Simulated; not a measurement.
# CH5BLiS: results and run times by method

CH5BLiS has 9 atoms, and is taken here with a charge of +1 and with spin multiplicity 1. A run at the r²SCAN-D4/def2-SVP level (80 basis functions) took 1.6 s, on 1 thread of an Intel Xeon Platinum 8259CL (Cascade Lake). Every run below took under ten seconds.

Neighbour distances include: B–C 1.39 Å, Li–C 2.14 Å, S–H 1.32 Å, C–H 1.09 Å. No bond of normal length joins CH3BLi and H2S, which come within 3.14 Å. Single points, computed with an electronic-structure code. Each run used 1 thread of an Intel Xeon Platinum 8259CL (Cascade Lake).

| Method | Basis | Energy (hartree) | Wall time | Notes |
| --- | --- | --- | --- | --- |
| r²SCAN-D4 | def2-SVP (80 functions) | −471.14174 | 1.6 s | no search from other starts |
| HF | STO-3G (29 functions) | −464.95176 | 0.18 s |  |

No ratio is drawn from the two times, since the runs differ in settings.

The r²SCAN-D4/def2-SVP run was launched with `dft run input.yaml --threads 1 --pin off --max-ram 2610MiB --events-out events.jsonl --progress --plain --runs-dir runs`.

Each time is the wall time of a single run on a host shared with other jobs, which makes it rough. The times of the program are those of a development build of December 2026. Unless noted, its times include a search for a lower state from other starts. The results hold for the settings shown, and need not be converged.
